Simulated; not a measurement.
# Ta4Al at 2 levels of theory: results, times and hardware

The system is a crystal of composition Ta4Al. A run at the r²SCAN level (5 atoms, 12×12×12 k mesh) needed 63 s, on 1 thread of an Intel Xeon at 2.7 GHz.

Cell: 5 atoms, space group Fmmm, edges of 11.618, 11.517 and 2.856 Å, angles of 84.9°, 80.9° and 14.2°, 17.80 Å³ per atom. Single points with forces and stress, run with an electronic-structure code. Settings: a 12×12×12 k mesh; no spin polarisation. Each run used 1 thread of an Intel Xeon at 2.7 GHz.
- PBE (plane waves to 420 eV with PAW; also bands on a path, DOS, Bader charges, populations and fields on a grid): 2.5 min; no gap, pressure 0.0 GPa, largest force 0.001 eV/Å
- r²SCAN (plane waves to 500 eV with PAW): 63 s; no gap, pressure −2.6 GPa, largest force 0.035 eV/Å

No ratio is drawn from the two times, since the runs differ in settings.

The r²SCAN run was launched with `dft run input.yaml --threads 1 --pin off --max-ram 2560MiB --backend cpu --events-out ev --progress --plain --runs-dir out`.

Times are wall-clock times, each measured once on a shared host, where other jobs can slow it. The program was a development build of December 2026, and later builds may differ in speed. Results belong to these settings; their convergence is not shown here.
